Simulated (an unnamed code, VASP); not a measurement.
# What PBE and r²SCAN cost for HgZn

The system is a crystal of composition HgZn. A run at the r²SCAN level (4 atoms, 7×7×9 k mesh) took 8.2 min in VASP, with 1 MPI rank on an AMD EPYC (Zen 3).

Starting cell: 2 atoms, space group P4/mmm, edges of 3.150, 3.150 and 4.129 Å, angles of 90°, 20.49 Å³ per atom. Relaxation of cell and atoms, run with the unnamed code. Settings: plane waves to 420 eV with PAW; an 18×18×14 k mesh; no spin polarisation; PBE. Result: relaxed volume 20.28 Å³/atom, no gap.

Another cell: 4 atoms, space group P4/mmm, edges of 4.583, 4.583 and 3.740 Å, angles of 90°, 19.64 Å³ per atom. Single point with forces and stress, run with VASP 6.6.1. Settings: plane waves to 550 eV with PAW (Hg, Zn); a 7×7×9 k mesh; no spin polarisation. r²SCAN took 8.2 min with 1 MPI rank on an AMD EPYC (Zen 3). Result: no gap, pressure −0.9 GPa.

The time of r²SCAN includes a first step with PBE, which took 2.3 min.

Each step of the r²SCAN run was launched with `mpirun -np 1 vasp_std > vasp.out`.

Times are wall-clock times, each measured once on a shared host, where other jobs can slow it. Results belong to these settings; their convergence is not shown here.
